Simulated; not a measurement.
# Timings for C2H7InO3: HF and r²SCAN

C2H7InO3 (SMILES C[CH](O)[In]([OH])[OH]) has 13 atoms, and is taken here as neutral and with spin multiplicity 1. A run at the r²SCAN-D4/def2-SVP level (131 basis functions) needed 5.1 s, on 2 threads of an Intel Xeon at 2.5 GHz (Skylake/Cascade Lake). Every run below took under ten seconds.

Neighbour distances include: In–O 1.98 to 1.99 Å, In–C 2.34 Å, C–O 1.38 Å, C–C 1.51 Å. Single points, computed with an electronic-structure code. Hardware for each run: 2 threads of an Intel Xeon at 2.5 GHz (Skylake/Cascade Lake).

| Method | Basis | Energy (hartree) | Wall time | Notes |
| --- | --- | --- | --- | --- |
| r²SCAN-D4 | def2-SVP (131 functions) | −495.90188 | 5.1 s | no search from other starts; core potential |
| HF | STO-3G (59 functions) | −5983.26936 | 2.0 s |  |

No ratio is drawn from the two times, since the runs differ in settings.

The r²SCAN-D4/def2-SVP run was launched with `dft run input.yaml --threads 2 --pin off --max-ram 4350MiB --events-out events.jsonl --progress --plain --runs-dir runs`.

Times are wall-clock times, each measured once on a host shared with other jobs, which makes it rough. The program was a development build of December 2026, and later builds may differ in speed. Unless noted, its times include a search for a lower state from other starts. Results belong to these settings; their convergence is not shown here.
